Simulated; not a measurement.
# Timings for C4H6Be: HF and r²SCAN

C4H6Be has 11 atoms, and is taken here as neutral and with spin multiplicity 1. A run at the r²SCAN-D4/def2-SVP level (95 basis functions) needed 0.80 s, on 2 threads of an Intel Xeon 6975P-C (Granite Rapids). Every run below took under ten seconds.

Neighbour distances: C–C 1.41 to 1.52 Å, Be–C 1.79 to 1.97 Å, C–H 1.07 to 1.10 Å, Be–H 1.27 Å. Single points, run with an electronic-structure code. Each one ran with 2 threads of an Intel Xeon 6975P-C (Granite Rapids).

| Method | Basis | Energy (hartree) | Wall time | Notes |
| --- | --- | --- | --- | --- |
| r²SCAN-D4 | def2-SVP (95 functions) | −170.44545 | 0.80 s | no search from other starts |
| HF | STO-3G (31 functions) | −167.44992 | 0.10 s |  |

No ratio is drawn from the two times, since the runs differ in settings.

The r²SCAN-D4/def2-SVP run was launched with `dft run input.yaml --threads 2 --pin off --max-ram 4350MiB --events-out events.jsonl --progress --plain --runs-dir runs`.

Each time is the wall time of a single run on a host shared with other jobs, which makes it rough. The program was a development build of December 2026, and later builds may differ in speed. Unless noted, its times include a search for a lower state from other starts. Results belong to these settings; their convergence is not shown here.
